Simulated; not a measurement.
The cost of calculations on CH8BSSi

CH8BSSi (SMILES [SiH2+]C[BH2-][SH2+]) has 12 atoms, and is taken here with a charge of +1 and with spin multiplicity 1. A run at the r²SCAN-D4/def2-SVP level (104 basis functions) took 1.8 s, on 2 threads of an Intel Xeon Platinum 8175M (Skylake). Every run below took under ten seconds.

Neighbour distances include: B–S 1.98 Å, Si–C 1.85 Å, B–C 1.68 Å, S–H 1.34 Å. Single points, computed with an electronic-structure code. Each one ran with 2 threads of an Intel Xeon Platinum 8175M (Skylake).

Method     Basis                     Energy (hartree)  Wall time  Notes
r²SCAN-D4  def2-SVP (104 functions)  −754.77536        1.8 s      no search from other starts
HF         STO-3G (36 functions)     −745.02551        0.22 s

No cost ratio is given, since the runs differ in settings.

The r²SCAN-D4/def2-SVP run was launched with:
    dft run input.yaml --threads 2 --pin off --max-ram 4350MiB --events-out events.jsonl --progress --plain --runs-dir runs

Each time is the wall time of a single run on a shared host, where other jobs can slow it. The program was a development build of December 2026, and later builds may differ in speed. Unless noted, its times include a search for a lower state from other starts. The results hold for the settings shown, and need not be converged.
